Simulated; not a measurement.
# How long does CCSD(T) take for KAlCl3?

KAlCl3 has 5 atoms, and is taken here with a charge of +1 and with spin multiplicity 1. A run at the CCSD(T)/def2-TZVPPD level (237 basis functions) finished in 1.9 min, on 4 threads of an Arm Neoverse V1. Every run below took under five minutes.

Neighbour distances: K–Cl 3.25 Å, K–Al 3.95 Å, Al–Cl 2.04 to 2.09 Å. Single points, run with an electronic-structure code. Each run used 4 threads of an Arm Neoverse V1.

| Method | Basis | Energy (hartree) | Correlation energy (hartree) | HOMO–LUMO gap (eV) | Wall time | Notes |
| --- | --- | --- | --- | --- | --- | --- |
| BLYP-D4 | def2-TZVPPD (237 functions) | −2223.06395 | – | – | 3.9 s |  |
| PBE-D4 | def2-TZVPPD (237 functions) | −2222.14520 | – | – | 3.3 s |  |
| B97M-V | def2-TZVPPD (237 functions) | −2222.49840 | – | – | 14 s |  |
| r²SCAN-D4 | def2-TZVPPD (237 functions) | −2222.91647 | – | – | 8.0 s |  |
| HF | STO-3G (49 functions) | −2196.06943 | – | – | 0.20 s |  |
| B3LYP-D4 | def2-TZVPPD (237 functions) | −2223.14654 | – | – | 5.5 s |  |
| HSE06-D4 | def2-TZVPPD (237 functions) | −2222.29262 | – | – | 5.5 s |  |
| PBE0-D4 | def2-TZVPPD (237 functions) | −2222.32980 | – | 7.85 | 6.0 s |  |
| B2PLYP | def2-TZVPPD (237 functions) | −2222.41465 | – | – | 8.5 s | 25 frozen orbitals |
| MP2 | def2-QZVPPD (383 functions) | −2220.66620 | −0.89738 | – | 16 s | 25 frozen orbitals |
| CCSD(T) | def2-TZVPPD (237 functions) | −2220.58952 | −0.87636 | – | 1.9 min | 25 frozen orbitals |

At the same numerical settings on the same kind of machine, PBE0-D4/def2-TZVPPD took about 1.8 times as long as PBE-D4/def2-TZVPPD, B2PLYP/def2-TZVPPD about 2.6 times and CCSD(T)/def2-TZVPPD about 36 times. No ratio to PBE-D4/def2-TZVPPD is drawn for MP2/def2-QZVPPD, since the runs differ in settings.

The CCSD(T)/def2-TZVPPD run was launched with `dft run in.yaml --threads 4 --pin off --events-out ev --progress --plain --max-ram 9574MiB`.

Times are wall-clock times, each measured once on a shared host, where other jobs can slow it. The times of the program are those of a development build of December 2026. Unless noted, its times include a search for a lower state from other starts. Results belong to these settings; their convergence is not shown here.
